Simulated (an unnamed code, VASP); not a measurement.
# How long does r²SCAN take for PbSO3?

The system is a crystal of composition PbSO3. A relaxation of cell and atoms at the r²SCAN+rVV10 level (10 atoms, 6×6×6 k mesh) took 44 min in VASP, with 1 MPI rank on an Intel Xeon (Emerald Rapids).

Starting cell: 10 atoms, space group Pm-3m, edges of 5.480 Å, angles of 120°, 120° and 90°, 11.63 Å³ per atom. Relaxation of cell and atoms, computed with VASP 6.6.1. Settings: plane waves to 660 eV with PAW (O, Pb_d, S); a 6×6×6 k mesh; no spin polarisation. r²SCAN+rVV10 took 44 min with 1 MPI rank on an Intel Xeon (Emerald Rapids). Result: relaxed volume 11.70 Å³/atom, no gap.

The time of r²SCAN+rVV10 includes a first relaxation with PBE, which took 9.1 min.

Starting cell: 10 atoms, space group I4/mcm, edges of 6.021 Å, angles of 120.2°, 120.2° and 89.7°, 15.40 Å³ per atom. Relaxation of cell and atoms, computed with the unnamed code. Further output: fields on a grid. Settings: plane waves to 420 eV with PAW; a 6×6×6 k mesh; no spin polarisation; PBEsol. Result: relaxed volume 11.63 Å³/atom, no gap.

Each step of the r²SCAN+rVV10 run was launched with `mpirun -np 1 vasp_std > vasp.out`.

Times are wall-clock times, each measured once on a host shared with other jobs, which makes it rough. The unnamed code was a development build of December 2026. The results hold for the settings shown, and need not be converged.
